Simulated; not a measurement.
# GaNH3SF at 7 levels of theory: results, times and hardware

GaNH3SF (SMILES [NH2][Ga]([F])[SH]) has 7 atoms, and is taken here as neutral and with spin multiplicity 1. A run at the CCSD(T)/def2-QZVPP level (363 basis functions) finished in 43 s, on one NVIDIA H100 GPU and 2 threads of an AMD EPYC 7R13 (Zen 3).

Neighbour distances include: Ga–S 2.18 Å, Ga–F 1.75 Å, Ga–N 1.80 Å, S–H 1.34 Å. Single points, run with an electronic-structure code.

| Method | Basis | Energy (hartree) | Correlation energy (hartree) | HOMO–LUMO gap (eV) | Dipole (D) | Wall time | Hardware | Notes |
| --- | --- | --- | --- | --- | --- | --- | --- | --- |
| PBE-D4 | def2-TZVPP (194 functions) | −2479.01868 | – | 4.69 | 1.91 | 3.9 s | 2 threads, AMD EPYC 7R13 (Zen 3) | also forces |
| r²SCAN-D4 | def2-TZVPP (194 functions) | −2479.53332 | – | 5.34 | 1.91 | 6.0 s | 2 threads, AMD EPYC 7R13 (Zen 3) | also forces |
| B3LYP-D4 | def2-TZVPP (194 functions) | −2479.71642 | – | 6.37 | 1.96 | 6.0 s | 2 threads, AMD EPYC 7R13 (Zen 3) | also forces |
| PBE0-D4 | def2-TZVPP (194 functions) | −2479.09195 | – | 6.97 | – | 4.5 s | 2 threads, AMD EPYC 7R13 (Zen 3) |  |
| ωB97M-V | def2-TZVPP (194 functions) | −2479.46730 | – | 11.00 | 1.93 | 15 s | 2 threads, AMD EPYC 7R13 (Zen 3) | also forces |
| B2PLYP | def2-TZVPP (194 functions) | −2479.05539 | – | – | – | 7.0 s | 2 threads, AMD EPYC 7R13 (Zen 3) | 16 frozen orbitals |
| CCSD(T) | def2-TZVPP (194 functions) | −2477.52883 | −0.91684 | – | – | 14 s | 1 × NVIDIA H100 + 2 threads, AMD EPYC 7R13 (Zen 3) | 16 frozen orbitals |
| CCSD(T) | def2-QZVPP (363 functions) | −2477.87426 | −1.20295 | – | – | 43 s | 1 × NVIDIA H100 + 2 threads, AMD EPYC 7R13 (Zen 3) | 16 frozen orbitals |

No ratio to PBE-D4/def2-TZVPP is drawn for the higher levels, because of different hardware or settings or possibly different loads on the hosts. A busy host probably lengthened the runs of CCSD(T)/def2-TZVPP and CCSD(T)/def2-QZVPP.

The CCSD(T)/def2-QZVPP run was launched with `dft run in.yaml --threads 2 --pin off --events-out ev --progress --plain --max-ram 32768MiB --backend cuda --devices 0, --max-vram 18GiB`.

Times are wall-clock times, each measured once on a host shared with other jobs, which makes it rough. Other jobs may have used the GPU too. The times of the program are those of a development build of December 2026. Unless noted, its times include a search for a lower state from other starts. The results hold for the settings shown, and need not be converged.
